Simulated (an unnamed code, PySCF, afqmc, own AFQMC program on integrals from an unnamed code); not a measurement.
# Timings for BNH2: PBE, CCSDT(Q) and more

BNH2 has 4 atoms, and is taken here with a charge of +1 and with spin multiplicity 2. A run at the CCSDT(Q)/cc-pVTZ level (88 basis functions) took 17 s in the unnamed code, on one NVIDIA H100 GPU and 2 threads of an AMD EPYC 7R13 (Zen 3).

Neighbour distances: B–N 1.37 Å, N–H 1.01 Å. Single points, computed with the unnamed code.

| Method | Basis | Energy (hartree) | Correlation energy (hartree) | Wall time | Hardware | Notes |
| --- | --- | --- | --- | --- | --- | --- |
| BLYP | cc-pVTZ (88 functions) | −80.41683 | – | 5.5 s | 1 × NVIDIA H100 + 2 threads, AMD EPYC 7R13 (Zen 3) | unrestricted |
| PBE | cc-pVTZ (88 functions) | −80.32945 | – | 3.4 s | 1 × NVIDIA H100 + 2 threads, AMD EPYC 7R13 (Zen 3) | unrestricted |
| r²SCAN | def2-TZVP (74 functions) | −80.39477 | – | 1.5 s | 1 thread, AMD EPYC 7R13 (Zen 3) | unrestricted |
| HF | cc-pVTZ (88 functions) | −79.98715 | – | 0.67 s | 1 thread, AMD EPYC 7R13 (Zen 3) | unrestricted |
| B3LYP | cc-pVTZ (88 functions) | −80.44445 | – | 8.0 s | 1 × NVIDIA H100 + 2 threads, AMD EPYC 7R13 (Zen 3) | unrestricted |
| PBE0 | cc-pVTZ (88 functions) | −80.33782 | – | 2.7 s | 1 × NVIDIA H100 + 2 threads, AMD EPYC 7R13 (Zen 3) | unrestricted; also forces |
| ωB97M-V | cc-pVTZ (88 functions) | −80.40343 | – | 8.0 s | 1 × NVIDIA H100 + 2 threads, AMD EPYC 7R13 (Zen 3) | unrestricted; also forces |
| B2PLYP | cc-pVTZ (88 functions) | −80.37259 | – | 8.0 s | 1 × NVIDIA H100 + 2 threads, AMD EPYC 7R13 (Zen 3) | 2 frozen orbitals; unrestricted |
| RPA@PBE | cc-pVTZ (88 functions) | −80.40679 | −0.43647 | 9.0 s | 1 × NVIDIA H100 + 2 threads, AMD EPYC 7R13 (Zen 3) | 2 frozen orbitals; unrestricted |
| CCSD(T) | def2-TZVPP (90 functions) | −80.26578 | −0.27610 | 9.0 s | 1 × NVIDIA H100 + 2 threads, AMD EPYC 7R13 (Zen 3) | 2 frozen orbitals; unrestricted |
| CCSD(T) | def2-QZVPP (174 functions) | −80.28550 | −0.29227 | 8.5 s | 1 × NVIDIA H100 + 1 thread, AMD EPYC 7R13 (Zen 3) | 2 frozen orbitals; unrestricted |
| CCSDT(Q) | cc-pVTZ (88 functions) | −80.26554 | −0.27839 | 17 s | 1 × NVIDIA H100 + 2 threads, AMD EPYC 7R13 (Zen 3) | 2 frozen orbitals; unrestricted |
| CCSDTQ | 6-31G (22 functions) | −80.08811 | −0.15534 | 22 s | 1 × NVIDIA H100 + 2 threads, AMD EPYC 7R13 (Zen 3) | 2 frozen orbitals; unrestricted |
| full CI | 6-31G (22 functions) | −80.08812 | – | 27 s | 1 × NVIDIA H100 + 2 threads, AMD EPYC 7R13 (Zen 3) | 2 frozen orbitals; restricted open-shell |

No ratio to PBE/cc-pVTZ is drawn for the higher levels, because of different hardware or settings or searches for a lower state. A busy host probably lengthened the runs of PBE/cc-pVTZ and CCSDT(Q)/cc-pVTZ.

The geometry is the same as above. Single point, run with afqmc (an in-house AFQMC program). Settings: cc-pVDZ (38 functions); unrestricted; 9 correlated electrons; integrals made beforehand. AFQMC/HF (phaseless, with the HF trial state; statistical error 2.04 millihartree) result: energy −80.19654 hartree.

Another geometry was used too. Neighbour distances: B–N 1.32 Å, N–H 1.03 Å. Single points, run with PySCF 2.14.0 (with in-house routines). Settings: unrestricted. Each one ran with 1 thread of an Arm Neoverse V2.

| Method | Basis | Energy (hartree) | Correlation energy (hartree) | Notes |
| --- | --- | --- | --- | --- |
| HF | ma-def2-TZVP (82 functions) | −79.99133 | – | density fitting |
| B3LYP-D3(BJ) | def2-TZVP (74 functions) | −80.45083 | – | density fitting |
| MP2 | ma-def2-TZVP (82 functions) | −80.23698 | −0.24563 | 2 frozen orbitals |
| CCSD(T) | ma-def2-TZVP (82 functions) | −80.26187 | −0.27052 | 2 frozen orbitals |

No ratio to HF/ma-def2-TZVP is drawn for B3LYP-D3(BJ)/def2-TZVP, MP2/ma-def2-TZVP or CCSD(T)/ma-def2-TZVP, since the runs differ in settings. MP2/ma-def2-TZVP gives 91 % of the correlation energy of CCSD(T)/ma-def2-TZVP.

The CCSDT(Q)/cc-pVTZ run was launched with `dft run in.yaml --threads 2 --pin off --events-out ev --progress --plain --max-ram 24576MiB --backend cuda --devices 0, --max-vram 18GiB`.

Each time is the wall time of a single run on a host shared with other jobs, which makes it rough. Other jobs may have used the GPU too. The times of the unnamed code are those of a development build of December 2026. Unless noted, its times include a search for a lower state from other starts. Results belong to these settings; their convergence is not shown here.
